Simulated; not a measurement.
# Timings for GaNSO: HF and r²SCAN

GaNSO (SMILES S=N[O][Ga]) has 4 atoms, and is taken here as neutral and with spin multiplicity 3, which need not be its ground state. A run at the r²SCAN-D4/def2-SVP level (78 basis functions) finished in 6.0 s, on 1 thread of an Intel Xeon at 2.5 GHz (Skylake/Cascade Lake).

Neighbour distances: Ga–O 1.78 Å, N–S 1.55 Å, N–O 1.33 Å. Single points, run with an electronic-structure code. Settings: unrestricted. Hardware for each run: 1 thread of an Intel Xeon at 2.5 GHz (Skylake/Cascade Lake).

| Method | Basis | Energy (hartree) | Wall time | Notes |
| --- | --- | --- | --- | --- |
| r²SCAN-D4 | def2-SVP (78 functions) | −2452.35783 | 6.0 s | no search from other starts |
| HF | STO-3G (37 functions) | −2421.64473 | 37 s |  |

No cost ratio is given, since the runs differ in settings. ⟨S²⟩ of the unrestricted determinant reaches 2.83, against 2.00 for a pure spin state.

The r²SCAN-D4/def2-SVP run was launched with `dft run input.yaml --threads 1 --pin off --max-ram 2610MiB --events-out events.jsonl --progress --plain --runs-dir runs`.

Each time is the wall time of a single run on a shared host, where other jobs can slow it. The program was a development build of December 2026, and later builds may differ in speed. Unless noted, its times include a search for a lower state from other starts. Results belong to these settings; their convergence is not shown here.
